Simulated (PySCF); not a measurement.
# Timings for C2GdN2: BLYP, TPSSh and more

C2GdN2 has 5 atoms, and is taken here with a charge of +1 and with spin multiplicity 1. A run at the TPSSh level (89 basis functions) needed 5.3 s in PySCF, on 2 threads of an Arm Neoverse V1, building on an earlier run.

Neighbour distances: Gd–C 2.27 Å, C–N 1.18 Å. Single points with forces, computed with PySCF 2.14.0. Settings: Gd lcecp-1-SVP with ECP53, C def2-SVP, N def2-SVP (89 functions); density fitting; 7 f electrons in the core, outside the multiplicity; started from an earlier run. Each one ran with 2 threads of an Arm Neoverse V1.
- BLYP: 3.9 s; energy −221.11168 hartree, HOMO–LUMO gap 3.06 eV
- revPBE: 3.9 s; energy −221.16880 hartree, HOMO–LUMO gap 3.25 eV
- TPSSh: 5.3 s; energy −221.17364 hartree, HOMO–LUMO gap 4.44 eV
- ωB97X: 4.7 s; energy −221.10738 hartree, HOMO–LUMO gap 9.92 eV

No ratio to BLYP is drawn for TPSSh or ωB97X, because of a start from an earlier run.

The TPSSh run was launched with `OMP_NUM_THREADS=2 python run.py`.

Times are wall-clock times, each measured once on a host shared with other jobs, which makes it rough. The results hold for the settings shown, and need not be converged.
